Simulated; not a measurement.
GeSiN2H8: results and run times by method

GeSiN2H8 (SMILES N[SiH2][GeH2][NH2]) has 12 atoms, and is taken here as neutral and with spin multiplicity 3, which need not be its ground state. A run at the CAM-B3LYP/cc-pVQZ level (477 basis functions) finished in 62 s, on 4 threads of an Arm Neoverse V2. Every run below took under five minutes.

Neighbour distances include: Ge–Si 2.39 Å, Ge–N 1.86 Å, Si–N 1.73 Å, Ge–H 1.54 Å. Single point, run with an electronic-structure code. Settings: cc-pVQZ (477 functions); unrestricted. CAM-B3LYP took 62 s on 4 threads of an Arm Neoverse V2. Result: energy −2480.84596 hartree.

Another geometry was used too. Neighbour distances include: Ge–Si 2.35 Å, Ge–N 1.83 Å, Si–N 1.73 Å, Ge–H 1.52 to 1.54 Å. Single point, run with an electronic-structure code. Settings: def2-SVP (118 functions); unrestricted; no search from other starts. r²SCAN-D4 took 2.2 s on 2 threads of an Intel Xeon 6975P-C (Granite Rapids). Result: energy −2480.12734 hartree.

The CAM-B3LYP/cc-pVQZ run was launched with:
    dft run input.yaml --threads 4 --pin off --max-ram 10800MiB --backend cpu --events-out ev --progress --plain --runs-dir out

Each time is the wall time of a single run on a host shared with other jobs, which makes it rough. The times of the program are those of a development build of December 2026. Unless noted, its times include a search for a lower state from other starts. Results belong to these settings; their convergence is not shown here.
